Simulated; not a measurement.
# TiNH6O3Cl: results and run times by method

TiNH6O3Cl has 12 atoms, and is taken here as neutral and with spin multiplicity 1. A geometry optimisation at the PBE0-D4/def2-SVP level (135 basis functions) needed 72 s, on 4 threads of an Arm Neoverse V1. Every run below took under five minutes.

Neighbour distances at the start: Ti–Cl 2.22 Å, Ti–O 1.76 to 1.87 Å, O–H 0.96 Å, N–H 1.02 to 1.04 Å. No bond of normal length joins TiH3O3Cl and NH3, which come within 2.21 Å. Geometry optimisation, run with an electronic-structure code. Settings: def2-SVP (135 functions). PBE0-D4 took 72 s on 4 threads of an Arm Neoverse V1. Result: energy −1592.83615 hartree, dipole 1.79 D.

Neighbour distances at the start: Ti–Cl 2.34 Å, Ti–O 1.74 to 1.76 Å, O–H 0.94 Å, N–H 1.00 to 1.03 Å. No bond of normal length joins TiH3O3Cl and NH3, which come within 2.55 Å. Geometry optimisation, computed with an electronic-structure code. Settings: def2-SVP (135 functions). HF took 21 s on 4 threads of an Arm Neoverse V1. Result: energy −1590.16891 hartree, dipole 5.54 D.

The PBE0-D4 run was launched with `dft run input.yaml --threads 4 --pin off --max-ram 5120MiB --backend cpu --events-out ev --progress --plain --runs-dir out`.

Times are wall-clock times, each measured once on a shared host, where other jobs can slow it. The times of the program are those of a development build of December 2026. Unless noted, its times include a search for a lower state from other starts. The results hold for the settings shown, and need not be converged.
